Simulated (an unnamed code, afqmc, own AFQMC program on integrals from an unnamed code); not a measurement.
# The cost of calculations on GeSiH

GeSiH has 3 atoms, and is taken here with a charge of +1 and with spin multiplicity 5, which need not be its ground state. A run at the CCSD(T)/def2-QZVPP level (189 basis functions) finished in 19 s in the unnamed code, on one NVIDIA H100 GPU and 1 thread of an AMD EPYC 7R13 (Zen 3).

Neighbour distances: Ge–Si 2.39 Å, Ge–H 1.59 Å. Single points, computed with the unnamed code. Settings: unrestricted.

| Method | Basis | Energy (hartree) | Correlation energy (hartree) | Wall time | Hardware | Notes |
| --- | --- | --- | --- | --- | --- | --- |
| PBE | cc-pVDZ (50 functions) | −2366.13212 | – | 2.1 s | 1 thread, AMD EPYC 7R13 (Zen 3) |  |
| r²SCAN | cc-pVDZ (50 functions) | −2366.55499 | – | 5.0 s | 1 thread, AMD EPYC 7R13 (Zen 3) |  |
| HF | cc-pVDZ (50 functions) | −2364.44835 | – | 1.5 s | 1 thread, AMD EPYC 7R13 (Zen 3) |  |
| B3LYP | cc-pVDZ (50 functions) | −2366.65263 | – | 1.9 s | 1 thread, AMD EPYC 7R13 (Zen 3) |  |
| PBE0 | cc-pVDZ (50 functions) | −2366.20974 | – | 2.0 s | 1 thread, AMD EPYC 7R13 (Zen 3) |  |
| ωB97M-V | cc-pVDZ (50 functions) | −2366.45011 | – | 8.5 s | 1 thread, AMD EPYC 7R13 (Zen 3) |  |
| B2PLYP | cc-pVDZ (50 functions) | −2366.04887 | – | 2.3 s | 1 thread, AMD EPYC 7R13 (Zen 3) | 19 frozen orbitals |
| RPA@PBE | cc-pVDZ (50 functions) | −2364.65660 | −0.23751 | 3.2 s | 1 thread, AMD EPYC 7R13 (Zen 3) | 19 frozen orbitals |
| CCSD(T) | cc-pVDZ (50 functions) | −2364.58500 | −0.13665 | 7.0 s | 1 thread, AMD EPYC 7R13 (Zen 3) | 19 frozen orbitals; also forces |
| CCSD(T) | def2-QZVPP (189 functions) | −2364.70327 | −0.16826 | 19 s | 1 × NVIDIA H100 + 1 thread, AMD EPYC 7R13 (Zen 3) | 19 frozen orbitals |
| CCSDT(Q) | cc-pVDZ (50 functions) | −2364.58694 | −0.13859 | 13 s | 1 thread, AMD EPYC 7R13 (Zen 3) | 19 frozen orbitals |
| CCSDTQ | cc-pVDZ (50 functions) | −2364.58698 | −0.13863 | 41 s | 1 × NVIDIA H100 + 2 threads, AMD EPYC 7R13 (Zen 3) | 19 frozen orbitals |

No ratio to PBE/cc-pVDZ is drawn for the higher levels, because of different hardware or settings or searches for a lower state. CCSDTQ/cc-pVDZ lies 1.98 millihartree below CCSD(T)/cc-pVDZ.

The geometry is the same as above. Single point, run with afqmc (an in-house AFQMC program). Settings: cc-pVDZ (50 functions); unrestricted; 8 correlated electrons; integrals made beforehand; AFQMC/HF (phaseless, with the HF trial state; statistical error 0.60 millihartree) on one NVIDIA H100 GPU and 2 threads of an AMD EPYC 7R13 (Zen 3). Result: energy −2364.58384 hartree.

The CCSD(T)/def2-QZVPP run was launched with `dft run in.yaml --threads 1 --pin off --events-out ev --progress --plain --max-ram 24576MiB --backend cuda --devices 0, --max-vram 18GiB`.

Times are wall-clock times, each measured once on a shared host, where other jobs can slow it. Other jobs may have used the GPU too. The times of the unnamed code are those of a development build of December 2026. Unless noted, its times include a search for a lower state from other starts. Results belong to these settings; their convergence is not shown here.
